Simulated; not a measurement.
# Timings for MgAlH3O2: PBE, CCSD(T) and more

MgAlH3O2 has 7 atoms, and is taken here as neutral and with spin multiplicity 1. A run at the CCSD(T)/def2-TZVPP level (178 basis functions) finished in 69 s, on 2 threads of an Arm Neoverse V1.

Neighbour distances include: Mg–Al 2.91 Å, Al–O 1.87 Å, Mg–O 1.78 to 1.94 Å, Mg–H 1.82 Å. Single points, computed with an electronic-structure code. Settings: def2-TZVPP (178 functions). Each run used 2 threads of an Arm Neoverse V1.

| Method | Energy (hartree) | Correlation energy (hartree) | HOMO–LUMO gap (eV) | Wall time | Notes |
| --- | --- | --- | --- | --- | --- |
| PBE-D4 | −594.52155 | – | – | 2.2 s |  |
| r²SCAN-D4 | −594.81302 | – | – | 4.5 s |  |
| B3LYP-D4 | −594.99903 | – | – | 3.1 s |  |
| PBE0-D4 | −594.55988 | – | 4.36 | 2.8 s |  |
| ωB97M-V | −594.87128 | – | – | 11 s |  |
| CCSD(T) | −593.99493 | −0.81321 | – | 69 s | 8 frozen orbitals |

On like hardware and at like settings, r²SCAN-D4 took about 2.0 times as long as PBE-D4, ωB97M-V about 5.0 times and CCSD(T) about 31 times.

The CCSD(T) run was launched with `dft run in.yaml --threads 2 --pin off --events-out ev --progress --plain --max-ram 4352MiB`.

Each time is the wall time of a single run on a shared host, where other jobs can slow it. The times of the program are those of a development build of December 2026. Unless noted, its times include a search for a lower state from other starts. Results belong to these settings; their convergence is not shown here.
